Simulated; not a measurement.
# Timings for C4H6O3Si: r²SCAN, CCSD(T) and more

C4H6O3Si (SMILES O=C(O)C1=COC[SiH2]1) has 14 atoms, and is taken here as neutral and with spin multiplicity 1. A run at the CCSD(T)/def2-SVP level (146 basis functions) finished in 9.3 s, on 4 threads of an Intel Xeon 6975P-C (Granite Rapids). Every run below took under ten seconds.

Neighbour distances include: Si–C 1.86 to 1.93 Å, C–O 1.21 to 1.46 Å, C–C 1.36 to 1.46 Å, Si–H 1.49 Å. Single points, run with an electronic-structure code. Each one ran with 4 threads of an Intel Xeon 6975P-C (Granite Rapids).

| Method | Basis | Energy (hartree) | Correlation energy (hartree) | Wall time | Notes |
| --- | --- | --- | --- | --- | --- |
| MP2 | def2-TZVPP (343 functions) | −670.09527 | −1.44295 | 5.7 s | 12 frozen orbitals |
| CCSD(T) | def2-SVP (146 functions) | −669.34852 | −1.24552 | 9.3 s | 12 frozen orbitals |

No ratio is drawn from the two times, since the runs differ in settings.

Another geometry was used too. Neighbour distances include: Si–C 1.87 to 1.93 Å, C–O 1.21 to 1.44 Å, C–C 1.35 to 1.44 Å, Si–H 1.46 Å. Single point, computed with an electronic-structure code. Settings: def2-SVP (146 functions); no search from other starts. r²SCAN-D4 took 1.0 s on 4 threads of an Intel Xeon 6975P-C (Granite Rapids). Result: energy −670.59839 hartree.

The CCSD(T)/def2-SVP run was launched with `dft run input.yaml --threads 4 --pin off --max-ram 7830MiB --events-out events.jsonl --progress --plain --runs-dir runs`.

Times are wall-clock times, each measured once on a shared host, where other jobs can slow it. The program was a development build of December 2026, and later builds may differ in speed. Unless noted, its times include a search for a lower state from other starts. The results hold for the settings shown, and need not be converged.
